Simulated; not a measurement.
# Timings for Si32C31Se: PBEsol and HSE06

The system is a supercell of composition Si32C31Se with a charge of +3 per cell. A run at the HSE06 level (64 atoms, 1×1×1 shifted k mesh) took 21 s, on one NVIDIA GB200 GPU and 8 threads of an Arm Neoverse V2. Every run below took under a minute.

Cell: 64 atoms, edges of 8.714 Å, angles of 90°, 10.34 Å³ per atom. Single point with forces, populations and analysis of states, run with an electronic-structure code. Settings: plane waves to 420 eV with PAW; a 1×1×1 shifted k mesh; spin-polarised; symmetry off. HSE06 took 21 s on one NVIDIA GB200 GPU and 8 threads of an Arm Neoverse V2. Result: largest force 0.135 eV/Å.

At one k point in this cell, the results of HSE06 may be off.

Starting cell: 64 atoms, edges of 8.714 Å, angles of 90°, 10.34 Å³ per atom. Its atoms' positions may differ from those above. Relaxation of the atoms, run with an electronic-structure code. Further output: populations. Settings: plane waves to 420 eV with PAW; a 1×1×1 shifted k mesh; spin-polarised; symmetry off. PBEsol took 5.2 s on one NVIDIA GB200 GPU and 8 threads of an Arm Neoverse V2. Result: gap 0.03 eV, net moment 0.96 μB.

The HSE06 run was launched with `dft run in.yaml --threads 8 --pin off --max-ram 118750MiB --runs-dir r --events-out ev --progress --plain --backend cuda --devices 0, --max-vram 170GiB`.

Each time is the wall time of a single run on a shared host, where other jobs can slow it. Other jobs may have used the GPU too. The times of the program are those of a development build of December 2026. With spin, its times can include a search for a lower state. Gaps lie between the cell's highest filled and lowest empty level on the k mesh. The 1×1×1 mesh is coarse, and a denser one would cost more. The results hold for the settings shown, and need not be converged.
